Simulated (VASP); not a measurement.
ThY: results and run times by method

The system is a crystal of composition ThY. A run at the r²SCAN level (2 atoms, 12×12×6 k mesh) finished in 7.3 min in VASP, with 1 MPI rank on an Intel Xeon. Every run below took under ten minutes.

Cell: 2 atoms, space group P-6m2, edges of 3.548, 3.548 and 5.909 Å, angles of 90°, 90° and 120°, 32.21 Å³ per atom. Single points with forces and stress, run with VASP 6.6.1. Settings: a 12×12×6 k mesh; no spin polarisation. Each one ran with 1 MPI rank on an Intel Xeon.

Method  Basis                   Gap (eV)  Pressure (GPa)  Wall time
LDA     PAW (Th, Y_sv), 500 eV  none      −4.2            68 s
PBEsol  PAW (Th, Y_sv), 500 eV  none      −2.4            68 s
r²SCAN  PAW (Th, Y_sv), 800 eV  none      0.6             7.3 min

No ratio to LDA is drawn for r²SCAN, since the runs differ in settings. The time of r²SCAN includes a first step with PBE, which took 1.9 min.

Each step of the r²SCAN run was launched with:
    mpirun -np 1 vasp_std > vasp.out

Each time is the wall time of a single run on a shared host, where other jobs can slow it. The results hold for the settings shown, and need not be converged.
